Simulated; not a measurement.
# How long does r²SCAN take for GeSi2H2F?

GeSi2H2F (SMILES F[SiH2][Si]#[Ge-]) has 6 atoms, and is taken here with a charge of −1 and with spin multiplicity 1. A run at the r²SCAN-D4/def2-SVPD level (125 basis functions) took 3.0 s, on 2 threads of an Intel Xeon Platinum 8259CL (Cascade Lake). Every run below took under ten seconds.

Neighbour distances: Ge–Si 2.14 Å, Si–Si 2.19 Å, Si–F 1.65 Å, Si–H 1.49 Å. Single points, computed with an electronic-structure code. Hardware for each run: 2 threads of an Intel Xeon Platinum 8259CL (Cascade Lake).

| Method | Basis | Energy (hartree) | HOMO–LUMO gap (eV) | Wall time | Notes |
| --- | --- | --- | --- | --- | --- |
| r²SCAN-D4 | def2-SVPD (125 functions) | −2756.48968 | 2.12 | 3.0 s | no search from other starts |
| HF | STO-3G (43 functions) | −2721.87004 | – | 0.48 s |  |

No ratio is drawn from the two times, since the runs differ in settings.

The r²SCAN-D4/def2-SVPD run was launched with `dft run input.yaml --threads 2 --pin off --max-ram 4350MiB --events-out events.jsonl --progress --plain --runs-dir runs`.

Each time is the wall time of a single run on a host shared with other jobs, which makes it rough. The times of the program are those of a development build of December 2026. Unless noted, its times include a search for a lower state from other starts. Results belong to these settings; their convergence is not shown here.
